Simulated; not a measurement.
# Timings for WAlAs: PBEsol and r²SCAN

The system is a crystal of composition WAlAs. A relaxation of cell and atoms at the r²SCAN level (6 atoms, 6×6×4 k mesh) needed 91 s, on 1 thread of an Arm Neoverse V1. Every run below took under five minutes.

Starting cell: 6 atoms, space group P4/nmm, edges of 3.513, 3.513 and 7.899 Å, angles of 90°, 16.25 Å³ per atom. Relaxation of cell and atoms, run with an electronic-structure code. Settings: plane waves to 500 eV with PAW; a 6×6×4 k mesh; no spin polarisation. r²SCAN took 91 s on 1 thread of an Arm Neoverse V1. Result: relaxed volume 15.94 Å³/atom, no gap.

Starting cell: 6 atoms, space group P4/nmm, edges of 3.489, 3.489 and 7.869 Å, angles of 90°, 15.97 Å³ per atom. Relaxation of cell and atoms, run with an electronic-structure code. Settings: plane waves to 420 eV with PAW; a 6×6×4 k mesh; no spin polarisation. PBEsol took 58 s on 1 thread of an Arm Neoverse N1. Result: relaxed volume 15.71 Å³/atom, no gap.

The r²SCAN run was launched with `dft run input.yaml --threads 1 --pin off --max-ram 2560MiB --backend cpu --events-out ev --progress --plain --runs-dir out`.

Times are wall-clock times, each measured once on a host shared with other jobs, which makes it rough. The program was a development build of December 2026, and later builds may differ in speed. The results hold for the settings shown, and need not be converged.
